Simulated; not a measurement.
# Timings for AlNH2Te: PBE, CCSD(T) and more

AlNH2Te has 5 atoms, and is taken here as neutral and with spin multiplicity 1. A run at the CCSD(T)/def2-TZVPP level (151 basis functions) needed 27 s, on 2 threads of an Arm Neoverse V1. Every run below took under a minute.

Neighbour distances include: Al–Te 3.01 Å, N–Te 2.03 Å, Al–N 1.81 Å, Te–H 1.67 Å. Single points, run with an electronic-structure code. Settings: def2-TZVPP (151 functions); core potential. Each run used 2 threads of an Arm Neoverse V1.
- PBE-D4: 1.5 s; energy −566.23993 hartree
- r²SCAN-D4: 3.2 s; energy −566.48443 hartree
- B3LYP-D4: 2.1 s; energy −566.56204 hartree
- PBE0-D4: 2.0 s; energy −566.27558 hartree, HOMO–LUMO gap 5.08 eV
- ωB97M-V: 7.5 s; energy −566.37840 hartree
- CCSD(T) (10 frozen orbitals): 27 s; energy −565.31785 hartree, correlation energy −0.75807 hartree

On like hardware and at like settings, r²SCAN-D4 took about 2.1 times as long as PBE-D4, ωB97M-V about 5.0 times and CCSD(T) about 18 times.

The CCSD(T) run was launched with `dft run in.yaml --threads 2 --pin off --events-out ev --progress --plain --max-ram 4352MiB`.

Times are wall-clock times, each measured once on a shared host, where other jobs can slow it. The times of the program are those of a development build of December 2026. Unless noted, its times include a search for a lower state from other starts. Results belong to these settings; their convergence is not shown here.
